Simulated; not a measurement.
What PBE and CCSD(T) cost for BSiH4O2

BSiH4O2 (SMILES O[B]O[SiH3]) has 8 atoms, and is taken here as neutral and with spin multiplicity 2. A run at the CCSD(T)/def2-QZVPP level (361 basis functions) needed 38 s, on one NVIDIA H100 GPU and 2 threads of an AMD EPYC 7R13 (Zen 3). Every run below took under a minute.

Neighbour distances: Si–O 1.65 Å, B–O 1.35 Å, Si–H 1.48 to 1.49 Å, O–H 0.97 Å. Single points, computed with an electronic-structure code. Settings: unrestricted.

Method     Basis                       Energy (hartree)  Correlation energy (hartree)  Dipole (D)  Wall time  Hardware                                            Notes
PBE-D4     def2-TZVPP (191 functions)  −466.98541        –                             2.53        2.7 s      2 threads, AMD EPYC 7R13 (Zen 3)                    also forces
r²SCAN-D4  def2-TZVPP (191 functions)  −467.22577        –                             2.54        6.0 s      2 threads, AMD EPYC 7R13 (Zen 3)                    also forces
B3LYP-D4   def2-TZVPP (191 functions)  −467.37781        –                             2.60        4.0 s      2 threads, AMD EPYC 7R13 (Zen 3)                    also forces
PBE0-D4    def2-TZVPP (191 functions)  −467.02091        –                             –           3.9 s      2 threads, AMD EPYC 7R13 (Zen 3)
ωB97M-V    def2-TZVPP (191 functions)  −467.25442        –                             2.67        12 s       2 threads, AMD EPYC 7R13 (Zen 3)                    also forces
B2PLYP     def2-TZVPP (191 functions)  −467.09778        –                             –           5.5 s      2 threads, AMD EPYC 7R13 (Zen 3)                    8 frozen orbitals
CCSD(T)    def2-TZVPP (191 functions)  −466.56618        −0.72023                      –           4.1 s      1 × NVIDIA H100 + 2 threads, AMD EPYC 7R13 (Zen 3)  8 frozen orbitals
CCSD(T)    def2-QZVPP (361 functions)  −466.63451        −0.77014                      –           38 s       1 × NVIDIA H100 + 2 threads, AMD EPYC 7R13 (Zen 3)  8 frozen orbitals

No ratio to PBE-D4/def2-TZVPP is drawn for the higher levels, because of different hardware or settings or searches for a lower state.

The CCSD(T)/def2-QZVPP run was launched with:
    dft run in.yaml --threads 2 --pin off --events-out ev --progress --plain --max-ram 22528MiB --backend cuda --devices 0, --max-vram 18GiB

Each time is the wall time of a single run on a shared host, where other jobs can slow it. Other jobs may have used the GPU too. The program was a development build of December 2026, and later builds may differ in speed. Unless noted, its times include a search for a lower state from other starts. The results hold for the settings shown, and need not be converged.
